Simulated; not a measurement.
# Ta8CuN8 at 3 levels of theory: results, times and hardware

The system is a supercell of composition Ta8CuN8. A run at the r²SCAN level (17 atoms, 4×4×4 k mesh) needed 17 s, on 4 threads of an Intel Xeon 6975P-C (Granite Rapids). Every run below took under a minute.

Cell: 17 atoms, edges of 6.245 Å, angles of 60°, 10.13 Å³ per atom. Single points with forces, run with an electronic-structure code. Settings: a 4×4×4 k mesh; no spin polarisation. Each one ran with 4 threads of an Intel Xeon 6975P-C (Granite Rapids).
- LDA (plane waves to 420 eV with PAW (an earlier set)): 9.0 s; no gap, largest force 0.258 eV/Å
- PBEsol (plane waves to 420 eV with PAW (an earlier set)): 8.5 s; no gap, largest force 0.143 eV/Å
- r²SCAN (plane waves to 500 eV with PAW (an earlier set)): 17 s; no gap, largest force 0.332 eV/Å

No ratio to LDA is drawn for r²SCAN, since the runs differ in settings.

The r²SCAN run was launched with `dft run input.yaml --threads 4 --pin off --max-ram 9420MiB --backend cpu --events-out ev --progress --plain --runs-dir out`.

Each time is the wall time of a single run on a shared host, where other jobs can slow it. The program was a development build of December 2026, and later builds may differ in speed. Results belong to these settings; their convergence is not shown here.
